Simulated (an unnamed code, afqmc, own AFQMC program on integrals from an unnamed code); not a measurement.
Timings for GeSiH3: PBE, CCSD(T) and more

GeSiH3 has 5 atoms, and is taken here as neutral and with spin multiplicity 4, which need not be its ground state. A run at the CCSD(T)/def2-QZVPP level (249 basis functions) needed 10 s in the unnamed code, on one NVIDIA H100 GPU and 1 thread of an AMD EPYC 7R13 (Zen 3).

Neighbour distances: Ge–Si 2.44 Å, Si–H 1.49 to 1.50 Å. Single points, run with the unnamed code.

Method    Basis                       Energy (hartree)  Correlation energy (hartree)  Wall time  Hardware                                           Notes
PBE       cc-pVDZ (60 functions)      −2367.68066       –                             1.5 s      1 thread, Arm Neoverse V2                          unrestricted
revPBE    cc-pVDZ (60 functions)      −2367.93757       –                             1.6 s      1 thread, Arm Neoverse V2                          unrestricted
B97M-V    cc-pVDZ (60 functions)      −2367.67598       –                             8.0 s      1 thread, Arm Neoverse V2                          unrestricted
r²SCAN    cc-pVDZ (60 functions)      −2368.11467       –                             4.6 s      1 thread, Arm Neoverse V2                          unrestricted
HF        cc-pVDZ (60 functions)      −2365.94296       –                             0.87 s     1 thread, Arm Neoverse V2                          unrestricted
B3LYP     cc-pVDZ (60 functions)      −2368.21913       –                             2.3 s      1 thread, Arm Neoverse V2                          unrestricted
PBE0      cc-pVDZ (60 functions)      −2367.76882       –                             2.3 s      1 thread, Arm Neoverse V2                          unrestricted
ωB97M-V   cc-pVDZ (60 functions)      −2368.00348       –                             10 s       1 thread, Arm Neoverse V2                          unrestricted
B2PLYP    cc-pVDZ (60 functions)      −2367.60186       –                             2.3 s      1 thread, Arm Neoverse V2                          19 frozen orbitals; unrestricted
MP2       6-31G* (60 functions)       −2365.79240       −0.12297                      1.7 s      1 thread, Arm Neoverse V2                          19 frozen orbitals; restricted open-shell; also forces
RPA@PBE   cc-pVDZ (60 functions)      −2366.23374       −0.32118                      2.0 s      1 thread, Arm Neoverse V2                          19 frozen orbitals; unrestricted
CCSD(T)   cc-pVDZ (60 functions)      −2366.13385       −0.19089                      1.6 s      1 thread, Arm Neoverse V2                          19 frozen orbitals; unrestricted
CCSD(T)   def2-QZVPP (249 functions)  −2366.27808       −0.24008                      10 s       1 × NVIDIA H100 + 1 thread, AMD EPYC 7R13 (Zen 3)  19 frozen orbitals; unrestricted
CCSDT(Q)  cc-pVDZ (60 functions)      −2366.13520       −0.19224                      23 s       1 thread, Arm Neoverse V2                          19 frozen orbitals; unrestricted
CCSDTQ    STO-3G (30 functions)       −2339.05671       −0.07301                      68 s       1 thread, Arm Neoverse V2                          19 frozen orbitals; unrestricted; also forces

No ratio to PBE/cc-pVDZ is drawn for the higher levels, because of different hardware or settings or searches for a lower state. CCSDT(Q)/cc-pVDZ lies 1.35 millihartree below CCSD(T)/cc-pVDZ.

The geometry is the same as above. Single point, computed with afqmc (an in-house AFQMC program). Settings: cc-pVDZ (60 functions); unrestricted; 11 correlated electrons; integrals made beforehand. AFQMC/HF (phaseless, with the HF trial state; statistical error 1.17 millihartree) result: energy −2366.13636 hartree.

The CCSD(T)/def2-QZVPP run was launched with:
    dft run in.yaml --threads 1 --pin off --events-out ev --progress --plain --max-ram 16896MiB --backend cuda --devices 0, --max-vram 18GiB

Times are wall-clock times, each measured once on a host shared with other jobs, which makes it rough. Other jobs may have used the GPU too. The times of the unnamed code are those of a development build of December 2026. Unless noted, its times include a search for a lower state from other starts. Results belong to these settings; their convergence is not shown here.
